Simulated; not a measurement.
# The cost of calculations on GaGeSiH4Cl

GaGeSiH4Cl has 8 atoms, and is taken here as neutral and with spin multiplicity 1. A run at the r²SCAN-D4/def2-SVP level (120 basis functions) finished in 2.6 s, on 2 threads of an Intel Xeon Platinum 8259CL (Cascade Lake). Every run below took under ten seconds.

Neighbour distances include: Ga–Cl 2.41 Å, Ge–Si 2.43 Å, Si–Cl 2.26 Å, Ge–H 1.69 to 1.71 Å. Single points, run with an electronic-structure code. Each run used 2 threads of an Intel Xeon Platinum 8259CL (Cascade Lake).
- r²SCAN-D4 (def2-SVP, 120 functions; no search from other starts): 2.6 s; energy −4753.16215 hartree, HOMO–LUMO gap 3.05 eV
- HF (STO-3G, 58 functions): 3.3 s; energy −4695.06221 hartree

No cost ratio is given, since the runs differ in settings.

The r²SCAN-D4/def2-SVP run was launched with `dft run input.yaml --threads 2 --pin off --max-ram 4350MiB --events-out events.jsonl --progress --plain --runs-dir runs`.

Times are wall-clock times, each measured once on a host shared with other jobs, which makes it rough. The program was a development build of December 2026, and later builds may differ in speed. Unless noted, its times include a search for a lower state from other starts. Results belong to these settings; their convergence is not shown here.
